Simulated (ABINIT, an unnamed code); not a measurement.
How long does r²SCAN take for TiO?

The system is a crystal of composition TiO. A relaxation of cell and atoms at the r²SCAN level (4 atoms, 6×6×4 k mesh) took 17 s in the unnamed code, on 1 thread of an Intel Xeon 6975P-C (Granite Rapids).

Starting cell: 4 atoms, space group P4/nmm, edges of 3.220, 3.220 and 4.069 Å, angles of 90°, 10.55 Å³ per atom. Relaxation of cell and atoms, computed with the unnamed code. Settings: plane waves to 500 eV with PAW; a 6×6×4 k mesh; no spin polarisation. r²SCAN took 17 s on 1 thread of an Intel Xeon 6975P-C (Granite Rapids). Result: relaxed volume 13.09 Å³/atom, no gap.

Another cell: 4 atoms, edges of 3.369, 3.369 and 4.933 Å, angles of 90°, 14.00 Å³ per atom. Single point with forces and stress, run with ABINIT 10.8.3 (patched build). Settings: plane waves to 1143 eV with PseudoDojo NC SR PBEsol v0.4.1 standard; a 6×6×4 k mesh; no spin polarisation; PBEsol. Result: no gap, pressure −4.7 GPa, largest force 3.695 eV/Å.

The forces show that the atoms are well away from equilibrium.

The r²SCAN run was launched with:
    dft run input.yaml --threads 1 --pin off --max-ram 2560MiB --backend cpu --events-out ev --progress --plain --runs-dir out

Times are wall-clock times, each measured once on a host shared with other jobs, which makes it rough. The times of the unnamed code are those of a development build of December 2026. The results hold for the settings shown, and need not be converged.
